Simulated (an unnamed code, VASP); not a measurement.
# The cost of calculations on W3C4

The system is a slab of composition W3C4. A run at the r²SCAN+rVV10 level (7 atoms, 15×15×1 k mesh) needed 18 s in the unnamed code, on 4 threads of an Arm Neoverse V2.

Cell: 7 atoms, edges of 2.920, 2.920 and 29.333 Å, angles of 90°, 90° and 120°. Single point with forces, stress and fields on a grid, computed with VASP 6.6.1. Settings: plane waves to 520 eV with PAW (C, W_sv); a 15×15×1 k mesh; no spin polarisation; PBE with 1 MPI rank on an AMD EPYC 9R45 (Zen 5). Result: no gap, largest force 0.093 eV/Å.

Another structure of this composition: 7 atoms, edges of 2.906, 2.906 and 29.632 Å, angles of 90°, 90° and 120°. Single point with forces and fields on a grid, run with the unnamed code. Settings: plane waves to 500 eV with PAW (an earlier set); a 15×15×1 k mesh; no spin polarisation. r²SCAN+rVV10 took 18 s on 4 threads of an Arm Neoverse V2. Result: no gap, largest force 1.049 eV/Å.

The forces show that the atoms are well away from equilibrium.

The r²SCAN+rVV10 run was launched with `dft run input.yaml --threads 4 --pin off --max-ram 11264MiB --backend cpu --events-out ev --progress --plain --runs-dir out`.

Each time is the wall time of a single run on a host shared with other jobs, which makes it rough. The times of the unnamed code are those of a development build of December 2026. The results hold for the settings shown, and need not be converged.
